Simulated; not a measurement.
# The cost of calculations on B2N2H8

B2N2H8 (SMILES [BH3-][NH+]=[BH-][NH3+]) has 12 atoms, and is taken here as neutral and with spin multiplicity 1. A run at the r²SCAN-D4/def2-SVP level (96 basis functions) finished in 1.2 s, on 2 threads of an Arm Neoverse V2.

Neighbour distances: B–N 1.34 to 1.58 Å, N–H 1.01 to 1.03 Å, B–H 1.17 to 1.22 Å. Single points, run with an electronic-structure code. Each run used 2 threads of an Arm Neoverse V2.

| Method | Basis | Energy (hartree) | HOMO–LUMO gap (eV) | Wall time | Notes |
| --- | --- | --- | --- | --- | --- |
| r²SCAN-D4 | def2-SVP (96 functions) | −163.83040 | 5.47 | 1.2 s | no search from other starts |
| HF | STO-3G (28 functions) | −160.90819 | – | 0.10 s |  |

No ratio is drawn from the two times, since the runs differ in settings.

The r²SCAN-D4/def2-SVP run was launched with `dft run input.yaml --threads 2 --pin off --max-ram 5220MiB --events-out events.jsonl --progress --plain --runs-dir runs`.

Times are wall-clock times, each measured once on a shared host, where other jobs can slow it. The program was a development build of December 2026, and later builds may differ in speed. Unless noted, its times include a search for a lower state from other starts. Results belong to these settings; their convergence is not shown here.
